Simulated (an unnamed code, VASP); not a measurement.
# NiCu: results and run times by method

The system is a crystal of composition NiCu. A relaxation of cell and atoms at the PBE0 level (2 atoms, 6×6×4 k mesh) finished in VASP, with 4 MPI ranks on an Intel Xeon Platinum 8488C (Sapphire Rapids).

Cell: 2 atoms, space group P-6m2, edges of 2.472, 2.472 and 4.100 Å, angles of 90°, 90° and 120°, 10.84 Å³ per atom. Single points, run with the unnamed code.
- PBE (plane waves to 600 eV with PAW; 24×24×12 mesh; no spin polarisation): 9.3 s on 2 threads of an Intel Xeon 6975P-C (Granite Rapids); no gap
- r²SCAN (plane waves to 500 eV with PAW; 12×12×7 mesh; spin-polarised; also forces, stress and bands on a path): 42 s on 2 threads of an Intel Xeon at 2.5 GHz (Skylake/Cascade Lake); no gap, pressure 1.4 GPa, net moment 0.47 μB
- r²SCAN50 (plane waves to 500 eV with PAW; 6×6×4 mesh; spin-polarised; also forces and stress): 2.8 min on one NVIDIA H100 GPU and 2 threads of an AMD EPYC 7R13 (Zen 3); no gap, pressure 4.4 GPa, net moment 0.53 μB

No ratio to PBE is drawn for r²SCAN or r²SCAN50, since the runs differ in hardware and settings.

The starting cell is the same as above. Relaxations of cell and atoms, run with VASP 6.6.1. Further output: populations. Settings: plane waves to 600 eV with PAW (Cu, Ni); spin-polarised.
- RPBE+U (12×12×7 mesh; U = 6.2 eV on Cu, 4 eV on Ni): relaxed volume 11.29 Å³/atom, no gap, net moment 0.00 μB
- PBE0 (6×6×4 mesh): relaxed volume 11.11 Å³/atom, no gap, net moment 0.01 μB

PBE0 includes a first relaxation with PBE.

Each step of the PBE0 run was launched with `mpirun -np 4 vasp_std > vasp.out`.

Each time is the wall time of a single run on a host shared with other jobs, which makes it rough. Other jobs may have used the GPU too. The unnamed code was a development build of December 2026, and later builds may differ in speed. With spin, its times can include a search for a lower state. The 6×6×4 mesh is coarse, and a denser one would cost more. Some runs may not have reached the lowest state. The results hold for the settings shown, and need not be converged.
